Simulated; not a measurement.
# C2H5BBe at 2 levels of theory: results, times and hardware

C2H5BBe has 9 atoms, and is taken here as neutral and with spin multiplicity 1. A run at the r²SCAN-D4/def2-SVP level (76 basis functions) took 1.7 s, on 1 thread of an Arm Neoverse V2.

Neighbour distances include: C–C 1.36 Å, B–C 1.51 Å, Be–C 1.93 to 2.08 Å, Be–B 1.82 Å. Single points, run with an electronic-structure code. Hardware for each run: 1 thread of an Arm Neoverse V2.

| Method | Basis | Energy (hartree) | Wall time | Notes |
| --- | --- | --- | --- | --- |
| r²SCAN-D4 | def2-SVP (76 functions) | −118.53102 | 1.7 s | no search from other starts |
| HF | STO-3G (25 functions) | −116.41051 | 0.12 s |  |

No ratio is drawn from the two times, since the runs differ in settings.

The r²SCAN-D4/def2-SVP run was launched with `dft run input.yaml --threads 1 --pin off --max-ram 2610MiB --events-out events.jsonl --progress --plain --runs-dir runs`.

Each time is the wall time of a single run on a host shared with other jobs, which makes it rough. The times of the program are those of a development build of December 2026. Unless noted, its times include a search for a lower state from other starts. Results belong to these settings; their convergence is not shown here.
